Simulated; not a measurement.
BeZnTe2 at 5 levels of theory: results, times and hardware

The system is a crystal of composition BeZnTe2. A run at the G₀W₀@PBE level (4 atoms, 4×4×2 k mesh) finished in 4.7 min, on 2 threads of an Intel Xeon Platinum 8259CL (Cascade Lake). Every run below took under five minutes.

Cell: 4 atoms, space group P-4m2, edges of 4.153, 4.153 and 5.922 Å, angles of 90°, 25.54 Å³ per atom. Single points, computed with an electronic-structure code. Settings: no spin polarisation.

Method    Basis        k mesh  Gap (eV)  Pressure (GPa)  Largest force (eV/Å)  Wall time  Hardware                                              Notes
PBE       PAW, 420 eV  6×6×4   1.75      0.9             0.158                 17 s       2 threads, Intel Xeon Platinum 8259CL (Cascade Lake)  also forces, stress, bands on a path and fields on a grid
r²SCAN    PAW, 500 eV  6×6×4   2.07      0.0             0.000                 21 s       2 threads, Intel Xeon Platinum 8259CL (Cascade Lake)  also forces, stress, bands on a path and fields on a grid
HSE06     PAW, 420 eV  4×4×2   2.56      0.2             0.176                 37 s       4 threads, Arm Neoverse V1                            also forces, stress and bands on a path
PBE0      PAW, 420 eV  4×4×4   3.21      0.1             0.154                 4.2 min    2 threads, Intel Xeon Platinum 8259CL (Cascade Lake)  also forces, stress and bands on a path
G₀W₀@PBE  PAW, 420 eV  4×4×2   2.57      –               –                     4.7 min    2 threads, Intel Xeon Platinum 8259CL (Cascade Lake)  304 empty bands; screening to 120 eV; contour deformation

No ratio to PBE is drawn for the higher levels, since the runs differ in hardware or settings. The 2.57 eV of G₀W₀@PBE is a quasiparticle gap; its starting point has 1.75 eV.

Starting cell: 4 atoms, space group P-4m2, edges of 4.173, 4.173 and 5.963 Å, angles of 90°, 25.96 Å³ per atom. Relaxation of cell and atoms, computed with an electronic-structure code. Further output: fields on a grid. Settings: plane waves to 500 eV with PAW; a 6×6×4 k mesh; no spin polarisation. r²SCAN took 66 s on 2 threads of an Intel Xeon Platinum 8259CL (Cascade Lake). Result: relaxed volume 25.54 Å³/atom, gap 2.07 eV.

The G₀W₀@PBE run was launched with:
    dft run input.yaml --threads 2 --pin off --max-ram 2211MiB --backend cpu --events-out ev --progress --plain --runs-dir out

Each time is the wall time of a single run on a host shared with other jobs, which makes it rough. The times of the program are those of a development build of December 2026. Gaps are read on the k mesh, which can miss the band edges. Results belong to these settings; their convergence is not shown here.
